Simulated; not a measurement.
# Timings for CrN3H9F3: PBE, PBE0 and more

CrN3H9F3 has 16 atoms, and is taken here as neutral and with spin multiplicity 2. A run at the PBE0-D4/def2-TZVPD level (360 basis functions) took 1.9 min, on 4 threads of an Arm Neoverse V1.

Neighbour distances: Cr–F 1.87 Å, Cr–N 2.10 Å, N–H 1.02 Å. Single points, run with an electronic-structure code. Settings: def2-TZVPD (360 functions); unrestricted; no search from other starts. Hardware for each run: 4 threads of an Arm Neoverse V1.

| Method | Energy (hartree) | Wall time | Notes |
| --- | --- | --- | --- |
| PBE-D4 | −1513.38927 | 87 s | started from an earlier run |
| r²SCAN-D4 | −1513.86448 | 81 s | started from an earlier run |
| PBE0-D4 | −1513.39781 | 1.9 min |  |

No ratio to PBE-D4 is drawn for r²SCAN-D4 or PBE0-D4, because of different settings or a start from an earlier run. ⟨S²⟩ of the unrestricted determinant reaches 1.76, against 0.75 for a pure spin state.

The PBE0-D4 run was launched with `dft run in.yaml --threads 4 --pin off --events-out ev --progress --plain --max-ram 8704MiB`.

Times are wall-clock times, each measured once on a shared host, where other jobs can slow it. The program was a development build of December 2026, and later builds may differ in speed. The results hold for the settings shown, and need not be converged.
